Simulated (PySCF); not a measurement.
# How long does PBE0 take for C2H6PSi?

C2H6PSi (SMILES C=C[P-][SiH3]) has 10 atoms, and is taken here with a charge of −1 and with spin multiplicity 1. An NMR calculation at the PBE0/pcSseg-1 level (112 basis functions) needed 8.2 s in PySCF, on 1 thread of an Arm Neoverse V1.

Neighbour distances include: Si–P 2.16 Å, C–P 1.77 Å, C–C 1.34 Å, Si–H 1.47 to 1.48 Å. NMR calculations, computed with PySCF 2.14.0 (with in-house routines). Settings: pcSseg-1 (112 functions); density fitting. Hardware for each run: 1 thread of an Arm Neoverse V1.

| Method | Mean C shielding (ppm) | Mean H shielding (ppm) | HOMO–LUMO gap (eV) | Wall time | Notes |
| --- | --- | --- | --- | --- | --- |
| LC-ωPBE | 52.8 | 27.09 | 9.58 | 6.0 s | continuum solvent, tetrahydrofuran |
| PBE0 | 57.5 | 27.17 | 4.89 | 8.2 s | also field gradients and a triplet excitation |
| X3LYP | 51.2 | 27.22 | 4.82 | 5.8 s | continuum solvent, chloroform |

No ratio to LC-ωPBE is drawn for PBE0 or X3LYP, since the runs differ in settings.

Each time is the wall time of a single run on a shared host, where other jobs can slow it. Results belong to these settings; their convergence is not shown here.
